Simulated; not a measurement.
# The cost of calculations on Si2H7OF

Si2H7OF has 11 atoms, and is taken here as neutral and with spin multiplicity 1. A run at the CCSD(T)/def2-TZVPP level (244 basis functions) took 1.7 min, on 4 threads of an Arm Neoverse V1. Every run below took under five minutes.

Neighbour distances: Si–F 1.98 Å, Si–O 1.62 to 1.65 Å, Si–H 1.47 to 1.70 Å. No bond of normal length joins Si2H6OF and H, which come within 0.97 Å. The geometry comes from a search for a transition state. Single points, run with an electronic-structure code. Each run used 4 threads of an Arm Neoverse V1.

| Method | Basis | Energy (hartree) | Correlation energy (hartree) | HOMO–LUMO gap (eV) | Wall time | Notes |
| --- | --- | --- | --- | --- | --- | --- |
| LDA | def2-TZVPP (244 functions) | −754.83716 | – | – | 1.1 s |  |
| PBE-D4 | def2-TZVPP (244 functions) | −757.90402 | – | – | 1.8 s |  |
| B97M-V | def2-TZVPP (244 functions) | −758.17693 | – | – | 7.5 s |  |
| r²SCAN-D4 | def2-TZVPP (244 functions) | −758.25757 | – | – | 3.7 s |  |
| HF | STO-3G (35 functions) | −747.01113 | – | – | 0.10 s |  |
| B3LYP-D4 | def2-TZVPP (244 functions) | −758.45150 | – | – | 2.3 s |  |
| PBE0-D4 | def2-TZVPP (244 functions) | −757.96269 | – | 8.50 | 2.6 s |  |
| ωB97M-V | def2-TZVPP (244 functions) | −758.27738 | – | – | 7.5 s |  |
| PBE-QIDH | def2-TZVPP (244 functions) | −757.76989 | – | – | 4.5 s | 12 frozen orbitals |
| MP2 | def2-QZVPP (464 functions) | −757.23979 | −0.85383 | – | 18 s | 12 frozen orbitals |
| RPA@PBE | def2-TZVPP (244 functions) | −757.61076 | −1.32133 | – | 4.1 s | 12 frozen orbitals |
| CCSD(T) | def2-TZVPP (244 functions) | −757.21317 | −0.85521 | – | 1.7 min | 12 frozen orbitals |

On like hardware and at like settings, PBE-QIDH/def2-TZVPP took about 2.5 times as long as PBE-D4/def2-TZVPP, RPA@PBE/def2-TZVPP about 2.3 times and CCSD(T)/def2-TZVPP about 58 times. No ratio to PBE-D4/def2-TZVPP is drawn for MP2/def2-QZVPP, since the runs differ in settings.

The CCSD(T)/def2-TZVPP run was launched with `dft run in.yaml --threads 4 --pin off --events-out ev --progress --plain --max-ram 9574MiB`.

Each time is the wall time of a single run on a host shared with other jobs, which makes it rough. The times of the program are those of a development build of December 2026. Unless noted, its times include a search for a lower state from other starts. The results hold for the settings shown, and need not be converged.
